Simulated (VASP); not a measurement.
# AcC at 3 levels of theory: results, times and hardware

The system is a crystal of composition AcC. A run at the r²SCAN level (2 atoms, 10×10×10 k mesh) finished in 3.5 min in VASP, with 1 MPI rank on an AMD EPYC (Zen 5).

Cell: 2 atoms, space group Fm-3m, edges of 3.990 Å, angles of 60°, 22.45 Å³ per atom. Single points, computed with VASP 6.6.1. Settings: a 10×10×10 k mesh; no spin polarisation. Each one ran with 1 MPI rank on an AMD EPYC (Zen 5).
- LDA (plane waves to 600 eV with PAW (Ac, C); also fields on a grid): 24 s; no gap, pressure −5.2 GPa
- revPBE (plane waves to 600 eV with PAW (Ac, C); also fields on a grid): 31 s; no gap, pressure 1.1 GPa
- r²SCAN (plane waves to 800 eV with PAW (Ac, C)): 3.5 min; no gap, pressure 0.0 GPa

No ratio to LDA is drawn for r²SCAN, since the runs differ in settings. The time of r²SCAN includes a first step with PBE, which took 50 s.

Each step of the r²SCAN run was launched with `mpirun -np 1 vasp_std > vasp.out`.

Times are wall-clock times, each measured once on a shared host, where other jobs can slow it. The results hold for the settings shown, and need not be converged.
